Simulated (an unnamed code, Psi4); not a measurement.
# How long does CCSD(T) take for AlHIF?

AlHIF has 4 atoms, and is taken here as neutral and with spin multiplicity 1. A run at the CCSD(T)/def2-TZVPP level (137 basis functions) took 11 s in the unnamed code, on 2 threads of an Arm Neoverse V1.

Neighbour distances: Al–I 2.45 Å, Al–F 1.64 Å, Al–H 1.57 Å. Single points, computed with the unnamed code. Settings: def2-TZVPP (137 functions); core potential. Each run used 2 threads of an Arm Neoverse V1.

| Method | Energy (hartree) | Correlation energy (hartree) | HOMO–LUMO gap (eV) | Wall time | Notes |
| --- | --- | --- | --- | --- | --- |
| PBE-D4 | −640.52013 | – | – | 1.3 s |  |
| r²SCAN-D4 | −640.81524 | – | – | 2.9 s |  |
| B3LYP-D4 | −640.88998 | – | – | 2.1 s |  |
| PBE0-D4 | −640.56970 | – | 6.64 | 1.8 s |  |
| ωB97M-V | −640.70804 | – | – | 6.5 s |  |
| CCSD(T) | −639.61259 | −0.81900 | – | 11 s | 10 frozen orbitals |

With matching settings and hardware, r²SCAN-D4 took about 2.2 times as long as PBE-D4, ωB97M-V about 5.0 times and CCSD(T) about 8.1 times.

Another geometry was used too. Neighbour distances: Al–I 2.50 Å, Al–F 1.64 Å, Al–H 1.51 Å. Single points, computed with Psi4 1.11.

| Method | Basis | Energy (hartree) | Correlation energy (hartree) | HOMO–LUMO gap (eV) | Dipole (D) | Notes |
| --- | --- | --- | --- | --- | --- | --- |
| B97-3c | def2-mTZVP (80 functions) | −640.98621 | – | – | 0.98 | unrestricted; density fitting; core potential |
| ωB97X-D3(BJ) | DZVP (70 functions) | −7262.65747 | – | 10.72 | 1.14 |  |
| CCSD | def2-SVPD (90 functions) | −638.97810 | −0.40130 | – | – | 10 frozen orbitals; core potential |

No ratio to B97-3c/def2-mTZVP is drawn for ωB97X-D3(BJ)/DZVP or CCSD/def2-SVPD, since the runs differ in hardware or settings.

The CCSD(T)/def2-TZVPP run was launched with `dft run in.yaml --threads 2 --pin off --events-out ev --progress --plain --max-ram 4352MiB`.

Each time is the wall time of a single run on a host shared with other jobs, which makes it rough. The times of the unnamed code are those of a development build of December 2026. Unless noted, its times include a search for a lower state from other starts. The results hold for the settings shown, and need not be converged.
